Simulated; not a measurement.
BaSr2I6: results and run times by method

The system is a periodic cell of composition BaSr2I6. A relaxation of cell and atoms at the r²SCAN+rVV10 level (9 atoms, 6×6×6 k mesh) needed 5.3 min, on 4 threads of an Arm Neoverse V1. Every run below took under ten minutes.

Starting cell: 9 atoms, edges of 8.220, 8.220 and 7.318 Å, angles of 90°, 90° and 119.9°, 47.61 Å³ per atom. Relaxation of cell and atoms, computed with an electronic-structure code. Settings: plane waves to 500 eV with PAW; a 6×6×6 k mesh; no spin polarisation. r²SCAN+rVV10 took 5.3 min on 4 threads of an Arm Neoverse V1. Result: relaxed volume 48.50 Å³/atom, gap 4.31 eV.

Starting cell: 9 atoms, edges of 8.369, 8.369 and 7.484 Å, angles of 90°, 90° and 119.9°, 50.51 Å³ per atom. Relaxation of cell and atoms, computed with an electronic-structure code. Settings: plane waves to 420 eV with PAW; a 4×4×4 k mesh; no spin polarisation. PBEsol took 64 s on 4 threads of an Arm Neoverse V1. Result: relaxed volume 47.61 Å³/atom, gap 3.80 eV.

The r²SCAN+rVV10 run was launched with:
    dft run input.yaml --threads 4 --pin off --max-ram 4608MiB --backend cpu --events-out ev --progress --plain --runs-dir out

Times are wall-clock times, each measured once on a shared host, where other jobs can slow it. The program was a development build of December 2026, and later builds may differ in speed. Gaps are read on the k mesh, which can miss the band edges. Results belong to these settings; their convergence is not shown here.
